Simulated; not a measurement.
# C2H8S2Sn: results and run times by method

C2H8S2Sn (SMILES C[S][SnH2][S]C) has 13 atoms, and is taken here as neutral and with spin multiplicity 1. A run at the CCSD(T)/def2-TZVPP level (308 basis functions) took 6.5 s, on one NVIDIA H100 GPU and 2 threads of an AMD EPYC 7R13 (Zen 3).

Neighbour distances: Sn–S 2.39 to 2.40 Å, C–S 1.82 Å, Sn–H 1.70 to 1.71 Å, C–H 1.09 Å. Single points, computed with an electronic-structure code. Settings: core potential. Hardware for each run: one NVIDIA H100 GPU and 2 threads of an AMD EPYC 7R13 (Zen 3).

| Method | Basis | Energy (hartree) | Correlation energy (hartree) | HOMO–LUMO gap (eV) | Dipole (D) | Wall time | Notes |
| --- | --- | --- | --- | --- | --- | --- | --- |
| PBE-D4 | def2-TZVPP (308 functions) | −1091.34723 | – | 3.99 | 2.18 | 2.1 s | also forces |
| r²SCAN-D4 | def2-TZVPP (308 functions) | −1091.77845 | – | 4.48 | 2.31 | 2.4 s | also forces |
| B3LYP-D4 | def2-TZVPP (308 functions) | −1091.93473 | – | 5.54 | 2.18 | 2.5 s | also forces |
| PBE0-D4 | def2-TZVPP (308 functions) | −1091.43877 | – | 6.05 | – | 1.7 s |  |
| ωB97X-V | def2-TZVPP (308 functions) | −1091.64003 | – | 10.34 | – | 2.9 s |  |
| B2PLYP | def2-TZVPP (308 functions) | −1091.25248 | – | – | – | 3.7 s | 16 frozen orbitals |
| MP2 | def2-QZVPP (576 functions) | −1090.22938 | −1.30823 | – | – | 4.7 s | 16 frozen orbitals |
| CCSD(T) | def2-TZVPP (308 functions) | −1090.03309 | −1.14036 | – | – | 6.5 s | 16 frozen orbitals |

No ratio to PBE-D4/def2-TZVPP is drawn for the higher levels, because of different settings or a GPU on a shared host.

Another geometry was used too. Neighbour distances: Sn–S 2.39 Å, C–S 1.82 Å, Sn–H 1.71 Å, C–H 1.09 Å. Single points, run with an electronic-structure code. Settings: def2-TZVPP (308 functions); core potential. Each run used 4 threads of an Arm Neoverse V2.

| Method | Energy (hartree) | Correlation energy (hartree) | HOMO–LUMO gap (eV) | Wall time | Notes |
| --- | --- | --- | --- | --- | --- |
| BLYP-D4 | −1091.71063 | – | 3.99 | 4.5 s |  |
| RPA@PBE | −1090.51634 | −1.69151 | – | 11 s | 16 frozen orbitals |

On like hardware and at like settings, RPA@PBE took about 2.4 times as long as BLYP-D4.

The CCSD(T)/def2-TZVPP run was launched with `dft run in.yaml --threads 2 --pin off --events-out ev --progress --plain --max-ram 22528MiB --backend cuda --devices 0, --max-vram 18GiB`.

Times are wall-clock times, each measured once on a shared host, where other jobs can slow it. Other jobs may have used the GPU too. The times of the program are those of a development build of December 2026. Unless noted, its times include a search for a lower state from other starts. Results belong to these settings; their convergence is not shown here.
